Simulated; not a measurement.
# Ge12NH23: results and run times by method

Ge12NH23 has 36 atoms, and is taken here with a charge of +1 and with spin multiplicity 2. A run at the B2PLYP/def2-SVP level (513 basis functions) needed 19 s, on one NVIDIA H100 GPU and 2 threads of an AMD EPYC 7R13 (Zen 3), building on an earlier run.

Neighbour distances: Ge–Ge 2.44 to 2.46 Å, Ge–N 1.87 Å, Ge–H 1.55 to 1.56 Å, N–H 1.03 Å. Single points, computed with an electronic-structure code. Settings: def2-SVP (513 functions); unrestricted; no search from other starts; density fitting. Each run used one NVIDIA H100 GPU and 2 threads of an AMD EPYC 7R13 (Zen 3).

| Method | Energy (hartree) | Wall time | Notes |
| --- | --- | --- | --- |
| PBE-D4 | −24985.51628 | 9.0 s | started from an earlier run |
| PBE0-D4 | −24986.18848 | 14 s |  |
| B2PLYP | −24984.70265 | 19 s | 109 frozen orbitals; started from an earlier run |

No ratio to PBE-D4 is drawn for PBE0-D4 or B2PLYP, because of different settings or a start from an earlier run.

The B2PLYP run was launched with `dft run in.yaml --threads 2 --pin off --events-out ev --progress --plain --max-ram 32768MiB --backend cuda --devices 0, --max-vram 18GiB`.

Each time is the wall time of a single run on a host shared with other jobs, which makes it rough. Other jobs may have used the GPU too. The program was a development build of December 2026, and later builds may differ in speed. Results belong to these settings; their convergence is not shown here.
